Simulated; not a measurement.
# C4H4ClNS: results and run times by method

C4H4ClNS (SMILES Cc1ncc(Cl)s1) has 11 atoms, and is taken here as neutral and with spin multiplicity 1. A run at the CCSD(T)/def2-SVP level (126 basis functions) took 33 s, on 2 threads of an Arm Neoverse V1. Every run below took under a minute.

Neighbour distances include: C–Cl 1.71 Å, C–S 1.73 to 1.75 Å, C–N 1.30 to 1.36 Å, C–C 1.37 to 1.49 Å. Single points, computed with an electronic-structure code. Each one ran with 2 threads of an Arm Neoverse V1.
- MP2 (def2-TZVPP, 295 functions; 15 frozen orbitals): 16 s; energy −1066.56474 hartree, correlation energy −1.20527 hartree
- CCSD(T) (def2-SVP, 126 functions; 15 frozen orbitals): 33 s; energy −1065.86886 hartree, correlation energy −1.04447 hartree

No ratio is drawn from the two times, since the runs differ in settings.

Another geometry was used too. Neighbour distances include: C–Cl 1.70 Å, C–S 1.74 to 1.76 Å, C–N 1.28 to 1.35 Å, C–C 1.36 to 1.48 Å. Single point, run with an electronic-structure code. Settings: def2-SVP (126 functions); no search from other starts. r²SCAN-D4 took 2.5 s on 2 threads of an Intel Xeon at 2.7 GHz. Result: energy −1067.37149 hartree.

The CCSD(T)/def2-SVP run was launched with `dft run input.yaml --threads 2 --pin off --max-ram 5220MiB --events-out events.jsonl --progress --plain --runs-dir runs`.

Times are wall-clock times, each measured once on a host shared with other jobs, which makes it rough. The program was a development build of December 2026, and later builds may differ in speed. Unless noted, its times include a search for a lower state from other starts. Results belong to these settings; their convergence is not shown here.
